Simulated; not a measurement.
# Timings for CoGa36N36: PBE and r²SCAN

The system is a supercell of composition CoGa36N36. A run at the r²SCAN level (73 atoms, 1×1×1 shifted k mesh) finished in 15 s, on one NVIDIA H100 GPU and 4 threads of an AMD EPYC 7R13 (Zen 3). Every run below took under a minute.

Cell: 73 atoms, edges of 9.656, 9.656 and 10.487 Å, angles of 90°, 90° and 120°, 11.60 Å³ per atom. Single point with forces, computed with an electronic-structure code. Settings: plane waves to 500 eV with PAW (an earlier set); a 1×1×1 shifted k mesh; spin-polarised; total moment held. r²SCAN took 15 s on one NVIDIA H100 GPU and 4 threads of an AMD EPYC 7R13 (Zen 3). Result: gap 1.29 eV, largest force 0.254 eV/Å, net moment 1.00 μB.

Starting cell: 73 atoms, edges of 9.656, 9.656 and 10.487 Å, angles of 90°, 90° and 120°, 11.60 Å³ per atom. Its atoms' positions may differ from those above. Relaxation of the atoms, computed with an electronic-structure code. Settings: plane waves to 420 eV with PAW (an earlier set); a 1×1×1 shifted k mesh; spin-polarised; total moment held. PBE took 48 s on one NVIDIA H100 GPU and 4 threads of an AMD EPYC 7R13 (Zen 3). Result: gap 0.63 eV, net moment 1.00 μB.

Times are wall-clock times, each measured once on a shared host, where other jobs can slow it. Other jobs may have used the GPU too. The program was a development build of December 2026, and later builds may differ in speed. With spin, its times can include a search for a lower state. Gaps lie between the cell's highest filled and lowest empty level on the k mesh. The 1×1×1 mesh is coarse, and a denser one would cost more. Some runs may not have reached the lowest state. Results belong to these settings; their convergence is not shown here.
